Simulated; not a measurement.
CH4BFO: results and run times by method

CH4BFO has 8 atoms, and is taken here as neutral and with spin multiplicity 1. A run at the CCSD(T)/def2-TZVPP level (180 basis functions) needed 29 s, on 2 threads of an Intel Xeon Platinum 8488C (Sapphire Rapids). Every run below took under a minute.

Neighbour distances include: B–F 1.31 Å, C–O 1.53 Å, B–O 1.32 Å, B–C 1.50 Å. No bond of normal length joins CH2BFO and H2, which come within 2.93 Å. Single points, run with an electronic-structure code. Each run used 2 threads of an Intel Xeon Platinum 8488C (Sapphire Rapids).

Method     Basis                       Energy (hartree)  Correlation energy (hartree)  HOMO–LUMO gap (eV)  Wall time  Notes
LDA        def2-TZVPP (180 functions)  −238.70345        –                             –                   0.70 s
PBE-D4     def2-TZVPP (180 functions)  −240.27974        –                             –                   1.1 s
B97M-V     def2-TZVPP (180 functions)  −240.50140        –                             –                   3.9 s
r²SCAN-D4  def2-TZVPP (180 functions)  −240.42809        –                             –                   1.7 s
HF         STO-3G (24 functions)       −235.97734        –                             –                   0.10 s
B3LYP-D4   def2-TZVPP (180 functions)  −240.56425        –                             –                   1.6 s
PBE0-D4    def2-TZVPP (180 functions)  −240.28639        –                             9.20                1.4 s
ωB97M-V    def2-TZVPP (180 functions)  −240.46459        –                             –                   3.8 s
PBE-QIDH   def2-TZVPP (180 functions)  −240.25174        –                             –                   2.8 s      4 frozen orbitals
MP2        def2-QZVPP (348 functions)  −240.14048        −0.83201                      –                   10 s       4 frozen orbitals
RPA@PBE    def2-TZVPP (180 functions)  −240.46811        −1.21641                      –                   2.7 s      4 frozen orbitals
CCSD(T)    def2-TZVPP (180 functions)  −240.11501        −0.81813                      –                   29 s       4 frozen orbitals

With matching settings and hardware, PBE-QIDH/def2-TZVPP took about 2.5 times as long as PBE-D4/def2-TZVPP, RPA@PBE/def2-TZVPP about 2.4 times and CCSD(T)/def2-TZVPP about 26 times. No ratio to PBE-D4/def2-TZVPP is drawn for MP2/def2-QZVPP, since the runs differ in settings.

The CCSD(T)/def2-TZVPP run was launched with:
    dft run in.yaml --threads 2 --pin off --events-out ev --progress --plain --max-ram 4352MiB

Each time is the wall time of a single run on a host shared with other jobs, which makes it rough. The program was a development build of December 2026, and later builds may differ in speed. Unless noted, its times include a search for a lower state from other starts. Results belong to these settings; their convergence is not shown here.
